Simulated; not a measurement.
# Timings for C2H8BFSe: BLYP, CCSD(T) and more

C2H8BFSe has 13 atoms, and is taken here as neutral and with spin multiplicity 1. A run at the CCSD(T)/def2-TZVPP level (284 basis functions) took 9.3 min, on 4 threads of an Arm Neoverse V2.

Neighbour distances: B–F 1.34 Å, B–C 1.56 Å, Se–H 1.47 Å, C–H 1.09 to 1.10 Å. No bond of normal length joins C2H6BF and H2Se, which come within 2.98 Å. Single points, computed with an electronic-structure code. Each run used 4 threads of an Arm Neoverse V2.

| Method | Basis | Energy (hartree) | Correlation energy (hartree) | HOMO–LUMO gap (eV) | Dipole (D) | Wall time | Notes |
| --- | --- | --- | --- | --- | --- | --- | --- |
| BLYP-D4 | def2-TZVPP (284 functions) | −2607.40606 | – | 5.04 | – | 3.0 s |  |
| revPBE-D4 | def2-TZVPP (284 functions) | −2607.18460 | – | 5.14 | – | 3.0 s |  |
| B97M-V | def2-TZVPP (284 functions) | −2606.97310 | – | 5.71 | – | 14 s |  |
| r²SCAN-D4 | def2-TZVPP (284 functions) | −2607.30936 | – | 5.70 | 0.66 | 7.5 s | also forces |
| HSE06-D4 | def2-TZVPP (284 functions) | −2606.90780 | – | 6.47 | – | 5.5 s |  |
| PBE0-D4 | def2-TZVPP (284 functions) | −2606.91680 | – | 7.25 | – | 4.7 s |  |
| r²SCAN0-D4 | def2-TZVPP (284 functions) | −2607.28317 | – | 7.61 | – | 8.5 s |  |
| B2PLYP | def2-TZVPP (284 functions) | −2606.89047 | – | – | – | 9.0 s | 13 frozen orbitals |
| MP2 | def2-QZVPP (557 functions) | −2605.93076 | −1.35320 | – | – | 43 s | 13 frozen orbitals |
| RPA@PBE | def2-TZVPP (284 functions) | −2606.08044 | −1.61875 | – | – | 9.0 s | 13 frozen orbitals |
| CCSD(T) | def2-TZVPP (284 functions) | −2605.60023 | −1.07950 | – | – | 9.3 min | 13 frozen orbitals |

At the same numerical settings on the same kind of machine, B2PLYP/def2-TZVPP took about 3.0 times as long as BLYP-D4/def2-TZVPP, RPA@PBE/def2-TZVPP about 3.0 times and CCSD(T)/def2-TZVPP about 190 times. No ratio to BLYP-D4/def2-TZVPP is drawn for r²SCAN-D4/def2-TZVPP or MP2/def2-QZVPP, since the runs differ in settings.

The CCSD(T)/def2-TZVPP run was launched with `dft run in.yaml --threads 4 --pin off --events-out ev --progress --plain --max-ram 11315MiB`.

Times are wall-clock times, each measured once on a host shared with other jobs, which makes it rough. The times of the program are those of a development build of December 2026. Unless noted, its times include a search for a lower state from other starts. Results belong to these settings; their convergence is not shown here.
